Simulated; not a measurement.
# The cost of calculations on C7H3NO5W

C7H3NO5W has 17 atoms, and is taken here as neutral and with spin multiplicity 1. A run at the RPA@PBE/def2-SVP level (229 basis functions) finished in 21 s, on 4 threads of an Arm Neoverse V1, building on an earlier run. Every run below took under a minute.

Neighbour distances include: W–N 2.17 Å, W–C 2.02 to 2.07 Å, C–O 1.16 to 1.17 Å, C–N 1.17 Å. Single points, run with an electronic-structure code. Settings: no search from other starts; core potential; started from an earlier run. Hardware for each run: 4 threads of an Arm Neoverse V1.

| Method | Basis | Energy (hartree) | Correlation energy (hartree) | HOMO–LUMO gap (eV) | Wall time | Notes |
| --- | --- | --- | --- | --- | --- | --- |
| PBE-D4 | def2-SVP (229 functions) | −765.44655 | – | 2.87 | 5.5 s |  |
| r²SCAN-D4 | def2-TZVP (461 functions) | −766.64731 | – | 3.05 | 23 s |  |
| HF | def2-TZVP (461 functions) | −762.36000 | – | 9.25 | 26 s |  |
| PBE0-D4 | def2-SVP (229 functions) | −765.34232 | – | 4.46 | 12 s |  |
| MP2 | def2-SVP (229 functions) | −763.87643 | −2.37567 | – | 9.0 s | 13 frozen orbitals |
| RPA@PBE | def2-SVP (229 functions) | −764.74118 | −3.40066 | – | 21 s | 13 frozen orbitals |

No ratio to PBE-D4/def2-SVP is drawn for the higher levels, because of different settings or a start from an earlier run.

The RPA@PBE/def2-SVP run was launched with `dft run in.yaml --threads 4 --pin off --events-out ev --progress --plain --max-ram 6963MiB`.

Times are wall-clock times, each measured once on a shared host, where other jobs can slow it. The times of the program are those of a development build of December 2026. Results belong to these settings; their convergence is not shown here.
